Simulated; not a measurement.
# How long does HSE06 take for InAl31O47?

The system is a supercell of composition InAl31O47. A run at the HSE06 level (79 atoms, 1×1×1 k mesh) finished in 13 s, on one NVIDIA H100 GPU and 4 threads of an AMD EPYC 7R13 (Zen 3). Every run below took under a minute.

Cell: 79 atoms, edges of 10.361 Å, angles of 55.3°, 8.87 Å³ per atom. Single points with forces, run with an electronic-structure code. Settings: no spin polarisation. Each one ran with one NVIDIA H100 GPU and 4 threads of an AMD EPYC 7R13 (Zen 3).

| Method | Basis | k mesh | Gap (eV) | Largest force (eV/Å) | Wall time |
| --- | --- | --- | --- | --- | --- |
| PBE | PAW (an earlier set), 420 eV | 1×1×1 shifted | 4.62 | 0.052 | 2.9 s |
| r²SCAN | PAW (an earlier set), 500 eV | 1×1×1 | 5.33 | 0.256 | 3.0 s |
| HSE06 | PAW (an earlier set), 420 eV | 1×1×1 | 5.96 | 0.409 | 13 s |

No ratio to PBE is drawn for r²SCAN or HSE06, since the runs differ in settings.

Each time is the wall time of a single run on a shared host, where other jobs can slow it. Other jobs may have used the GPU too. The program was a development build of December 2026, and later builds may differ in speed. Gaps lie between the cell's highest filled and lowest empty level on the k mesh. The 1×1×1 mesh is coarse, and a denser one would cost more. The results hold for the settings shown, and need not be converged.
